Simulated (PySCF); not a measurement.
The cost of calculations on C13H9FO

C13H9FO (SMILES O=C(F)c1ccc(-c2ccccc2)cc1) has 24 atoms, and is taken here as neutral and with spin multiplicity 1. An NMR calculation at the PBE0/pcSseg-2 level (666 basis functions) needed 61 s in PySCF, on 2 threads of an Arm Neoverse V1. Every run below took under five minutes.

Neighbour distances: C–F 1.34 Å, C–O 1.19 Å, C–C 1.39 to 1.48 Å, C–H 1.09 Å. NMR calculations, run with PySCF 2.14.0 (with in-house routines). Settings: pcSseg-2 (666 functions); density fitting. Each run used 2 threads of an Arm Neoverse V1.

Method  Mean C shielding (ppm)  Mean H shielding (ppm)  HOMO–LUMO gap (eV)  Wall time
KT3     49.8                    23.67                   3.34                35 s
PBE0    40.8                    23.24                   4.98                61 s

No cost ratio is given, since the runs differ in settings.

Times are wall-clock times, each measured once on a shared host, where other jobs can slow it. The results hold for the settings shown, and need not be converged.
